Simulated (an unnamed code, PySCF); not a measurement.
# C6H3N3: results and run times by method

C6H3N3 (SMILES C#Cc1n[nH]cc1C#N) has 12 atoms, and is taken here as neutral and with spin multiplicity 1.

Neighbour distances include: N–N 1.33 Å, C–N 1.15 to 1.34 Å, C–C 1.20 to 1.43 Å, N–H 1.01 Å. Single points, run with the unnamed code. Hardware for each run: 4 threads of an Arm Neoverse V1.

| Method | Basis | Energy (hartree) | Wall time | Notes |
| --- | --- | --- | --- | --- |
| r²SCAN-D4 | def2-SVP (141 functions) | −394.07516 | 2.4 s | no search from other starts |
| HF | STO-3G (48 functions) | −387.25024 | 0.40 s |  |

No ratio is drawn from the two times, since the runs differ in settings.

Another geometry was used too. Neighbour distances include: N–N 1.29 Å, C–N 1.14 to 1.37 Å, C–C 1.18 to 1.42 Å, N–H 1.05 Å. The geometry need not be a minimum. NMR calculation, run with PySCF 2.14.0 (with in-house routines). Settings: pcSseg-1 (168 functions); density fitting; PBE0. Result: mean C shielding 75.8 ppm, mean H shielding 24.61 ppm, HOMO–LUMO gap 6.49 eV.

The r²SCAN-D4/def2-SVP run was launched with `dft run input.yaml --threads 4 --pin off --max-ram 7830MiB --events-out events.jsonl --progress --plain --runs-dir runs`.

Times are wall-clock times, each measured once on a shared host, where other jobs can slow it. The unnamed code was a development build of December 2026, and later builds may differ in speed. Unless noted, its times include a search for a lower state from other starts. Results belong to these settings; their convergence is not shown here.
